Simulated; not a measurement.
# What PBE and RPA@PBE cost for In3

In3 has 3 atoms, and is taken here as neutral and with spin multiplicity 2. A run at the RPA@PBE/def2-TZVP level (150 basis functions) took 29 s, on 2 threads of an Intel Xeon Platinum 8259CL (Cascade Lake), building on an earlier run. Every run below took under five minutes.

Neighbour distances: In–In 2.90 to 3.20 Å. Single points, computed with an electronic-structure code. Settings: unrestricted; no search from other starts; core potential. Hardware for each run: 2 threads of an Intel Xeon Platinum 8259CL (Cascade Lake).

| Method | Basis | Energy (hartree) | Correlation energy (hartree) | Dipole (D) | Wall time | Notes |
| --- | --- | --- | --- | --- | --- | --- |
| PBE-D3(BJ)-ATM | def2-mTZVP (108 functions) | −570.45753 | – | 0.35 | 11 s | also forces |
| revPBE-D4 | def2-TZVP (150 functions) | −570.60783 | – | – | 22 s | started from an earlier run |
| B97M-V | def2-TZVP (150 functions) | −570.43797 | – | – | 74 s | started from an earlier run |
| r²SCAN-D4 | def2-TZVP (150 functions) | −570.65291 | – | – | 57 s | started from an earlier run |
| HF | def2-TZVP (150 functions) | −567.66970 | – | – | 21 s | started from an earlier run |
| BHLYP-D4 | def2-TZVP (150 functions) | −570.20899 | – | – | 30 s | started from an earlier run |
| HSE06-D4 | def2-TZVP (150 functions) | −570.44047 | – | – | 25 s | started from an earlier run |
| ωB97M-V | def2-TZVP (150 functions) | −570.26989 | – | – | 90 s | started from an earlier run |
| PBE-QIDH | def2-TZVP (150 functions) | −569.80874 | – | – | 21 s | 12 frozen orbitals; started from an earlier run |
| MP2 | def2-TZVP (150 functions) | −568.47173 | −0.80200 | – | 11 s | 12 frozen orbitals; started from an earlier run |
| RPA@PBE | def2-TZVP (150 functions) | −568.72676 | −1.11676 | – | 29 s | 12 frozen orbitals; started from an earlier run |

No ratio to PBE-D3(BJ)-ATM/def2-mTZVP is drawn for the higher levels, since the runs differ in settings. ⟨S²⟩ of the unrestricted determinant reaches 1.81, against 0.75 for a pure spin state.

The RPA@PBE/def2-TZVP run was launched with `dft run in.yaml --threads 2 --pin off --events-out ev --progress --plain --max-ram 4352MiB`.

Times are wall-clock times, each measured once on a shared host, where other jobs can slow it. The program was a development build of December 2026, and later builds may differ in speed. Results belong to these settings; their convergence is not shown here.
